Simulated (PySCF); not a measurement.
# How long does CAM-B3LYP take for C7H11Dy?

C7H11Dy has 19 atoms, and is taken here as neutral and with spin multiplicity 1. A run at the CAM-B3LYP level (186 basis functions) needed 21 s in PySCF, on 4 threads of an Arm Neoverse V1, building on an earlier run. Every run below took under a minute.

Neighbour distances: Dy–C 2.39 to 2.70 Å, C–C 1.41 to 1.42 Å, C–H 1.09 to 1.11 Å. Single points with forces, run with PySCF 2.14.0. Settings: Dy lcecp-1-SVP with ECP55, C def2-SVP, H def2-SVP (186 functions); density fitting; 9 f electrons in the core, outside the multiplicity; started from an earlier run. Each one ran with 4 threads of an Arm Neoverse V1.
- HF: 7.6 s; energy −307.91565 hartree, HOMO–LUMO gap 9.32 eV, dipole 2.69 D
- CAM-B3LYP: 21 s; energy −310.03651 hartree, HOMO–LUMO gap 6.46 eV, dipole 2.34 D

No ratio is drawn from the two times, because of a start from an earlier run.

The CAM-B3LYP run was launched with `OMP_NUM_THREADS=4 python run.py`.

Each time is the wall time of a single run on a host shared with other jobs, which makes it rough. Results belong to these settings; their convergence is not shown here.
